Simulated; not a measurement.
# Timings for GaBH: PBE, full CI and more

GaBH has 3 atoms, and is taken here with a charge of +1 and with spin multiplicity 3, which need not be its ground state. A run at the full CI/6-31G level (40 basis functions) needed 9.0 s, on 1 thread of an AMD EPYC 7B13 (Zen 3).

Neighbour distances: Ga–B 1.90 Å, Ga–H 1.54 Å. Single points, run with an electronic-structure code. Settings: 6-31G (40 functions). Hardware for each run: 1 thread of an AMD EPYC 7B13 (Zen 3).

| Method | Energy (hartree) | Correlation energy (hartree) | Wall time | Notes |
| --- | --- | --- | --- | --- |
| PBE | −1949.13409 | – | 2.1 s | unrestricted |
| r²SCAN | −1949.44002 | – | 5.5 s | unrestricted; also forces |
| HF | −1947.77014 | – | 0.78 s | unrestricted |
| B3LYP | −1949.52841 | – | 1.6 s | unrestricted |
| HSE06 | −1949.18607 | – | 2.7 s | unrestricted |
| PBE0 | −1949.18792 | – | 1.7 s | unrestricted; also forces |
| PBE-QIDH | −1948.77572 | – | 2.0 s | 15 frozen orbitals; unrestricted |
| RPA@PBE | −1947.87571 | −0.12868 | 2.7 s | 15 frozen orbitals; unrestricted |
| MRCISD+Q(6,7) | −1947.83469 | – | 16 s | frozen core; restricted open-shell |
| CCSD(T) | −1947.83420 | −0.06405 | 3.4 s | 15 frozen orbitals; unrestricted; also forces |
| CCSDT(Q) | −1947.83498 | −0.06483 | 3.7 s | 15 frozen orbitals; unrestricted |
| full CI | −1947.83497 | – | 9.0 s | 15 frozen orbitals; restricted open-shell |

No ratio to PBE is drawn for the higher levels, because of different settings or searches for a lower state. CCSDT(Q) lies 0.78 millihartree below CCSD(T).

The full CI run was launched with `dft run in.yaml --threads 1 --pin off --events-out ev --progress --plain --max-ram 2393MiB`.

Each time is the wall time of a single run on a shared host, where other jobs can slow it. The program was a development build of December 2026, and later builds may differ in speed. Unless noted, its times include a search for a lower state from other starts. Results belong to these settings; their convergence is not shown here.
